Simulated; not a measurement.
# MoNH2O3 at 4 levels of theory: results, times and hardware

MoNH2O3 has 7 atoms, and is taken here as neutral and with spin multiplicity 2. A run at the CCSD(T)/def2-SVPD level (139 basis functions) needed 3.5 min, on 4 threads of an Arm Neoverse V2, building on an earlier run. Every run below took under five minutes.

Neighbour distances: Mo–O 1.74 Å, Mo–N 2.01 Å, N–H 1.02 Å. Single points, run with an electronic-structure code. Settings: unrestricted; no search from other starts; core potential; started from an earlier run. Hardware for each run: 4 threads of an Arm Neoverse V2.

| Method | Basis | Energy (hartree) | Correlation energy (hartree) | Wall time | Notes |
| --- | --- | --- | --- | --- | --- |
| PBE-D4 | def2-TZVPD (215 functions) | −349.81677 | – | 12 s |  |
| r²SCAN-D4 | def2-TZVPD (215 functions) | −349.95769 | – | 28 s |  |
| PBE0-D4 | def2-TZVPD (215 functions) | −349.70808 | – | 15 s |  |
| CCSD(T) | def2-SVPD (139 functions) | −348.70508 | −1.21820 | 3.5 min | 4 frozen orbitals |

No ratio to PBE-D4/def2-TZVPD is drawn for r²SCAN-D4/def2-TZVPD, PBE0-D4/def2-TZVPD or CCSD(T)/def2-SVPD, because of different settings or a start from an earlier run. ⟨S²⟩ of the unrestricted determinant reaches 1.20, against 0.75 for a pure spin state. The T1 diagnostic reaches 0.050, so coupled cluster is less dependable here than usual.

The CCSD(T)/def2-SVPD run was launched with `dft run in.yaml --threads 4 --pin off --events-out ev --progress --plain --max-ram 3916MiB`.

Times are wall-clock times, each measured once on a shared host, where other jobs can slow it. The program was a development build of December 2026, and later builds may differ in speed. Results belong to these settings; their convergence is not shown here.
